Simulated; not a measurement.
# How long does B3LYP take for C12H10N2Zr?

C12H10N2Zr has 25 atoms, and is taken here with a charge of −1 and with spin multiplicity 2. A run at the B3LYP-D4/def2-TZVP level (534 basis functions) finished in 12 s, on one NVIDIA H100 GPU and 2 threads of an AMD EPYC 7R13 (Zen 3), building on an earlier run.

Neighbour distances: Zr–C 2.24 to 2.53 Å, C–N 1.18 Å, C–C 1.42 to 1.43 Å, C–H 1.10 Å. Single points, computed with an electronic-structure code. Settings: def2-TZVP (534 functions); unrestricted; no search from other starts; density fitting; core potential. Hardware for each run: one NVIDIA H100 GPU and 2 threads of an AMD EPYC 7R13 (Zen 3).
- PBE-D4 (started from an earlier run): 8.0 s; energy −619.52028 hartree
- B3LYP-D4 (started from an earlier run): 12 s; energy −620.25845 hartree
- PBE0-D4: 6.0 s; energy −619.53114 hartree

No ratio to PBE-D4 is drawn for B3LYP-D4 or PBE0-D4, because of different settings or a start from an earlier run. The highest filled level lies above zero in at least one run, where the extra charge is then held only by the finite basis.

The B3LYP-D4 run was launched with `dft run in.yaml --threads 2 --pin off --events-out ev --progress --plain --max-ram 32768MiB --backend cuda --devices 0, --max-vram 18GiB`.

Times are wall-clock times, each measured once on a host shared with other jobs, which makes it rough. Other jobs may have used the GPU too. The times of the program are those of a development build of December 2026. Results belong to these settings; their convergence is not shown here.
